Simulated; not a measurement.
# Timings for CH3CuOSn: HF and r²SCAN

CH3CuOSn (SMILES [CH3][Cu-][Sn+]=[O]) has 7 atoms, and is taken here as neutral and with spin multiplicity 1. A run at the r²SCAN-D4/def2-SVP level (100 basis functions) took 1.9 s, on 2 threads of an Arm Neoverse V2. Every run below took under ten seconds.

Neighbour distances: Cu–Sn 2.53 Å, Sn–O 1.79 Å, Cu–C 1.94 Å, C–H 1.09 Å. Single points, run with an electronic-structure code. Each one ran with 2 threads of an Arm Neoverse V2.
- r²SCAN-D4 (def2-SVP, 100 functions; no search from other starts; core potential): 1.9 s; energy −1969.59678 hartree
- HF (STO-3G, 58 functions): 6.9 s; energy −7696.48730 hartree

No ratio is drawn from the two times, since the runs differ in settings.

The r²SCAN-D4/def2-SVP run was launched with `dft run input.yaml --threads 2 --pin off --max-ram 4350MiB --events-out events.jsonl --progress --plain --runs-dir runs`.

Times are wall-clock times, each measured once on a shared host, where other jobs can slow it. The times of the program are those of a development build of December 2026. Unless noted, its times include a search for a lower state from other starts. The results hold for the settings shown, and need not be converged.
